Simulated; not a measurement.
# C3FN3Sn: results and run times by method

C3FN3Sn (SMILES N#[C][Sn]([F])([C]#N)[C]#N) has 8 atoms, and is taken here as neutral and with spin multiplicity 1. A run at the CCSD(T)/def2-TZVPP level (267 basis functions) finished in 11 min, on 4 threads of an Arm Neoverse V1.

Neighbour distances: Sn–F 1.89 Å, Sn–C 2.07 Å, C–N 1.15 Å. Single points, run with an electronic-structure code. Settings: core potential. Hardware for each run: 4 threads of an Arm Neoverse V1.

| Method | Basis | Energy (hartree) | Correlation energy (hartree) | HOMO–LUMO gap (eV) | Dipole (D) | Wall time | Notes |
| --- | --- | --- | --- | --- | --- | --- | --- |
| BLYP-D4 | def2-TZVPP (267 functions) | −592.74240 | – | 5.54 | – | 2.9 s |  |
| revPBE-D4 | def2-TZVPP (267 functions) | −592.79258 | – | 5.60 | – | 3.0 s |  |
| B97M-V | def2-TZVPP (267 functions) | −592.77607 | – | 6.21 | – | 11 s |  |
| r²SCAN-D4 | def2-TZVPP (267 functions) | −592.71512 | – | 6.11 | 0.48 | 7.5 s | also forces |
| HSE06-D4 | def2-TZVPP (267 functions) | −592.39288 | – | 7.25 | – | 5.0 s |  |
| PBE0-D4 | def2-TZVPP (267 functions) | −592.41243 | – | 8.04 | – | 4.4 s |  |
| r²SCAN0-D4 | def2-TZVPP (267 functions) | −592.62128 | – | 8.36 | – | 8.0 s |  |
| PBE-QIDH | def2-TZVPP (267 functions) | −592.15914 | – | – | – | 9.5 s | 11 frozen orbitals |
| MP2 | def2-QZVPP (481 functions) | −591.76089 | −1.85308 | – | – | 32 s | 11 frozen orbitals |
| RPA@PBE | def2-TZVPP (267 functions) | −592.08778 | −2.29217 | – | – | 9.5 s | 11 frozen orbitals |
| CCSD(T) | def2-TZVPP (267 functions) | −591.50343 | −1.61338 | – | – | 11 min | 11 frozen orbitals |

On like hardware and at like settings, PBE-QIDH/def2-TZVPP took about 3.3 times as long as BLYP-D4/def2-TZVPP, RPA@PBE/def2-TZVPP about 3.3 times and CCSD(T)/def2-TZVPP about 220 times. No ratio to BLYP-D4/def2-TZVPP is drawn for r²SCAN-D4/def2-TZVPP or MP2/def2-QZVPP, since the runs differ in settings.

The CCSD(T)/def2-TZVPP run was launched with `dft run in.yaml --threads 4 --pin off --events-out ev --progress --plain --max-ram 11315MiB`.

Each time is the wall time of a single run on a host shared with other jobs, which makes it rough. The program was a development build of December 2026, and later builds may differ in speed. Unless noted, its times include a search for a lower state from other starts. Results belong to these settings; their convergence is not shown here.
